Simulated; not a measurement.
# Sr2CaS3: results and run times by method

The system is a crystal of composition Sr2CaS3. A run at the r²SCAN level (6 atoms, 8×8×8 k mesh) took 14 s, on 2 threads of an Arm Neoverse V2. Every run below took under a minute.

Cell: 6 atoms, space group I4/mmm, edges of 9.371 Å, angles of 154.1°, 154.1° and 37°, 26.17 Å³ per atom. Single points with forces and stress, run with an electronic-structure code. Settings: an 8×8×8 k mesh; no spin polarisation. Each run used 2 threads of an Arm Neoverse V2.
- PBE (plane waves to 420 eV with PAW; also bands on a path): 8.3 s; gap 2.46 eV, pressure 0.4 GPa, largest force 0.009 eV/Å
- r²SCAN (plane waves to 500 eV with PAW): 14 s; gap 2.88 eV, pressure 0.0 GPa, largest force 0.001 eV/Å

No cost ratio is given, since the runs differ in settings.

The r²SCAN run was launched with `dft run input.yaml --threads 2 --pin off --max-ram 3686MiB --backend cpu --events-out ev --progress --plain --runs-dir out`.

Times are wall-clock times, each measured once on a shared host, where other jobs can slow it. The program was a development build of December 2026, and later builds may differ in speed. Gaps are read on the k mesh, which can miss the band edges. The results hold for the settings shown, and need not be converged.
